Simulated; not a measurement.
# CH3AlFSi: results and run times by method

CH3AlFSi has 7 atoms, and is taken here with a charge of −1 and with spin multiplicity 1. A run at the CCSD(T)/def2-TZVPPD level (224 basis functions) finished in 70 s, on 2 threads of an Arm Neoverse V2. Every run below took under five minutes.

Neighbour distances include: Al–Si 2.61 Å, Al–F 1.70 Å, Si–C 1.76 Å, Al–C 1.89 Å. Single points, run with an electronic-structure code. Settings: def2-TZVPPD (224 functions). Each one ran with 2 threads of an Arm Neoverse V2.
- PBE-D4: 2.7 s; energy −671.41182 hartree
- r²SCAN-D4: 4.8 s; energy −671.72329 hartree
- B3LYP-D4: 3.5 s; energy −671.89772 hartree
- PBE0-D4: 3.2 s; energy −671.46119 hartree, HOMO–LUMO gap 4.69 eV
- ωB97M-V: 12 s; energy −671.76065 hartree
- CCSD(T) (12 frozen orbitals): 70 s; energy −670.72471 hartree, correlation energy −0.68920 hartree

On like hardware and at like settings, r²SCAN-D4 took about 1.8 times as long as PBE-D4, ωB97M-V about 4.2 times and CCSD(T) about 26 times.

The CCSD(T) run was launched with `dft run in.yaml --threads 2 --pin off --events-out ev --progress --plain --max-ram 4352MiB`.

Times are wall-clock times, each measured once on a shared host, where other jobs can slow it. The times of the program are those of a development build of December 2026. Unless noted, its times include a search for a lower state from other starts. The results hold for the settings shown, and need not be converged.
